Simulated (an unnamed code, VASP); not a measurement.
# The cost of calculations on Ga6Si6C6N6

The system is an interface cell of composition Ga6Si6C6N6. A run at the HSE06 level (24 atoms, 3×4×1 k mesh) took 55 s in the unnamed code, on 7 threads of an Arm Neoverse V2.

Cell: 24 atoms, edges of 5.223, 3.183 and 16.123 Å, angles of 90°. Single points with forces, populations and analysis of states, run with the unnamed code. Settings: a 3×4×1 k mesh; no spin polarisation. Hardware for each run: 7 threads of an Arm Neoverse V2.

| Method | Basis | Gap (eV) | Largest force (eV/Å) | Wall time |
| --- | --- | --- | --- | --- |
| r²SCAN | PAW, 500 eV | 2.63 | 0.109 | 6.7 s |
| HSE06 | PAW, 420 eV | 3.34 | 0.142 | 55 s |

No ratio is drawn from the two times, since the runs differ in settings.

The cell is the same as above. Single points with forces and stress, run with VASP 6.6.1. Settings: no spin polarisation. Each one ran with 1 MPI rank on an Intel Xeon.

| Method | Basis | k mesh | Gap (eV) | Largest force (eV/Å) |
| --- | --- | --- | --- | --- |
| PBEsol | PAW (C, Ga_d, N, Si), 520 eV | 4×6×1 | 2.23 | 0.027 |
| r²SCAN | PAW (C, Ga_d, N, Si), 580 eV | 3×4×1 | 2.63 | 0.166 |

r²SCAN includes a first step with PBE.

Each step of the r²SCAN (VASP) run was launched with `mpirun -np 1 vasp_std > vasp.out`.

Each time is the wall time of a single run on a host shared with other jobs, which makes it rough. The unnamed code was a development build of December 2026, and later builds may differ in speed. Gaps lie between the cell's highest filled and lowest empty level on the k mesh. Results belong to these settings; their convergence is not shown here.
